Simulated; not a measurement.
# Timings for CH2Mo: PBE, CCSDT(Q) and more

CH2Mo has 4 atoms, and is taken here as neutral and with spin multiplicity 3, which need not be its ground state. A run at the CCSDT(Q)/def2-SVP level (55 basis functions) took 23 min, on 1 thread of an Arm Neoverse N1.

Neighbour distances: Mo–C 1.87 Å, C–H 1.10 Å. Single points, computed with an electronic-structure code. Settings: def2-SVP (55 functions); core potential. Hardware for each run: 1 thread of an Arm Neoverse N1.

| Method | Energy (hartree) | Correlation energy (hartree) | Wall time | Notes |
| --- | --- | --- | --- | --- |
| PBE | −107.27805 | – | 59 s | unrestricted |
| r²SCAN | −107.31903 | – | 2.1 min | unrestricted |
| HF | −106.41086 | – | 9.0 s | unrestricted |
| B3LYP | −107.33031 | – | 53 s | unrestricted |
| PBE0 | −107.24253 | – | 41 s | unrestricted |
| ωB97M-V | −107.17700 | – | 3.2 min | unrestricted |
| B2PLYP | −107.05966 | – | 67 s | 5 frozen orbitals; unrestricted |
| RPA@PBE | −106.81507 | −0.46081 | 69 s | 5 frozen orbitals; unrestricted |
| MRCISD+Q(10,10) | −106.66667 | – | 3.6 min | frozen core; restricted open-shell |
| CCSD(T) | −106.66973 | −0.32962 | 3.0 min | 5 frozen orbitals; restricted open-shell |
| CCSDT(Q) | −106.67630 | −0.33619 | 23 min | 5 frozen orbitals; restricted open-shell |

No ratio to PBE is drawn for the higher levels, because of different settings or searches for a lower state. ⟨S²⟩ of the unrestricted determinant reaches 3.69, against 2.00 for a pure spin state. CCSDT(Q) lies 6.57 millihartree below CCSD(T). The T1 diagnostic reaches 0.095, so coupled cluster is less dependable here than usual.

The CCSDT(Q) run was launched with `dft run in.yaml --threads 1 --pin off --events-out ev --progress --plain --max-ram 2393MiB`.

Times are wall-clock times, each measured once on a host shared with other jobs, which makes it rough. The times of the program are those of a development build of December 2026. Unless noted, its times include a search for a lower state from other starts. The results hold for the settings shown, and need not be converged.
